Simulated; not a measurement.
# Timings for CH3FLiNa: PBE, CCSD(T) and more

CH3FLiNa has 7 atoms, and is taken here as neutral and with spin multiplicity 1. A run at the CCSD(T)/pcseg-1 level (62 basis functions) took 5.1 s, on 1 thread of an Intel Xeon at 2.5 GHz (Skylake/Cascade Lake). Every run below took under a minute.

Neighbour distances include: C–F 1.36 Å, Na–Li 2.55 Å, Li–F 1.99 Å, Li–C 2.22 Å. Single points, run with an electronic-structure code. Settings: pcseg-1 (62 functions). Each run used 1 thread of an Intel Xeon at 2.5 GHz (Skylake/Cascade Lake).

| Method | Energy (hartree) | Correlation energy (hartree) | Wall time | Notes |
| --- | --- | --- | --- | --- |
| PBE-D4 | −309.19904 | – | 2.8 s |  |
| PBEsol-D4 | −308.27082 | – | 3.6 s |  |
| B97M-V | −309.41331 | – | 14 s |  |
| HF | −308.24594 | – | 1.4 s |  |
| B3LYP | −309.51499 | – | 3.3 s |  |
| PBE0-D3(BJ)-ATM | −309.21720 | – | 3.3 s |  |
| ωB97X | −309.42964 | – | 10 s |  |
| B2PLYP | −309.21672 | – | 5.1 s | 3 frozen orbitals |
| MP2 | −308.60102 | −0.35508 | 1.8 s | 3 frozen orbitals |
| RPA@PBE | −308.80598 | −0.58135 | 4.8 s | 3 frozen orbitals |
| CCSD(T) | −308.63699 | −0.39105 | 5.1 s | 3 frozen orbitals |

With matching settings and hardware, PBE0-D3(BJ)-ATM took about 1.2 times as long as PBE-D4, B2PLYP about 1.8 times and RPA@PBE about 1.7 times. No ratio to PBE-D4 is drawn for B97M-V, MP2 or CCSD(T), because of different settings or searches for a lower state. MP2 gives 91 % of the correlation energy of CCSD(T).

The CCSD(T) run was launched with `dft run in.yaml --threads 1 --pin off --max-ram 2610MiB --events-out events.jsonl --progress --plain --runs-dir runs`.

Each time is the wall time of a single run on a host shared with other jobs, which makes it rough. The program was a development build of December 2026, and later builds may differ in speed. Unless noted, its times include a search for a lower state from other starts. The results hold for the settings shown, and need not be converged.
